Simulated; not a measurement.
# Timings for AlSi2HF3: MP2 and CCSD(T)

AlSi2HF3 has 7 atoms, and is taken here with a charge of +1 and with spin multiplicity 1. A run at the CCSD(T)/def2-SVP level (101 basis functions) finished in 4.2 s, on 2 threads of an Intel Xeon 6975P-C (Granite Rapids). Every run below took under ten seconds.

Neighbour distances include: Si–Si 2.30 Å, Al–Si 2.49 to 2.64 Å, Si–F 1.58 to 1.77 Å, Al–F 1.95 Å. Single points, run with an electronic-structure code. Hardware for each run: 2 threads of an Intel Xeon 6975P-C (Granite Rapids).
- MP2 (def2-TZVPP, 233 functions; 18 frozen orbitals): 3.9 s; energy −1119.72041 hartree, correlation energy −1.02583 hartree
- CCSD(T) (def2-SVP, 101 functions; 18 frozen orbitals): 4.2 s; energy −1118.83598 hartree, correlation energy −0.83413 hartree

No cost ratio is given, since the runs differ in settings.

The CCSD(T)/def2-SVP run was launched with `dft run input.yaml --threads 2 --pin off --max-ram 4350MiB --events-out events.jsonl --progress --plain --runs-dir runs`.

Times are wall-clock times, each measured once on a host shared with other jobs, which makes it rough. The program was a development build of December 2026, and later builds may differ in speed. Unless noted, its times include a search for a lower state from other starts. The results hold for the settings shown, and need not be converged.
